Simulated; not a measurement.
What PBE and CCSD(T) cost for C2H11N4Ta

C2H11N4Ta has 18 atoms, and is taken here as neutral and with spin multiplicity 1. A run at the CCSD(T)/def2-SVP level (171 basis functions) needed 97 s, on 4 threads of an Arm Neoverse V2, building on an earlier run. Every run below took under five minutes.

Neighbour distances include: Ta–N 1.78 to 2.00 Å, C–N 1.42 Å, C–C 1.52 Å, N–H 1.02 Å. Single points, run with an electronic-structure code. Settings: no search from other starts; core potential; started from an earlier run. Each run used 4 threads of an Arm Neoverse V2.

Method     Basis                      Energy (hartree)  Correlation energy (hartree)  HOMO–LUMO gap (eV)  Dipole (D)  Wall time  Notes
PBE-D4     def2-TZVP (292 functions)  −358.81030        –                             4.79                1.48        4.2 s      also forces
r²SCAN-D4  def2-TZVP (292 functions)  −359.00090        –                             5.33                –           6.5 s
BHLYP-D4   def2-TZVP (292 functions)  −358.83743        –                             8.39                –           5.5 s
LC-ωPBE    def2-TZVP (292 functions)  −358.96280        –                             11.31               –           4.2 s
PBE0-D4    def2-TZVP (292 functions)  −358.77968        –                             6.74                –           5.0 s
MP2        def2-TZVP (292 functions)  −358.13689        −1.55658                      –                   –           5.5 s      6 frozen orbitals
RPA@PBE    def2-TZVP (292 functions)  −358.88059        −2.39270                      –                   –           12 s       6 frozen orbitals
CCSD(T)    def2-SVP (171 functions)   −357.58549        −1.37092                      –                   –           97 s       6 frozen orbitals

No ratio to PBE-D4/def2-TZVP is drawn for the higher levels, since the runs differ in settings.

The CCSD(T)/def2-SVP run was launched with:
    dft run in.yaml --threads 4 --pin off --events-out ev --progress --plain --max-ram 4787MiB

Times are wall-clock times, each measured once on a host shared with other jobs, which makes it rough. The times of the program are those of a development build of December 2026. Results belong to these settings; their convergence is not shown here.
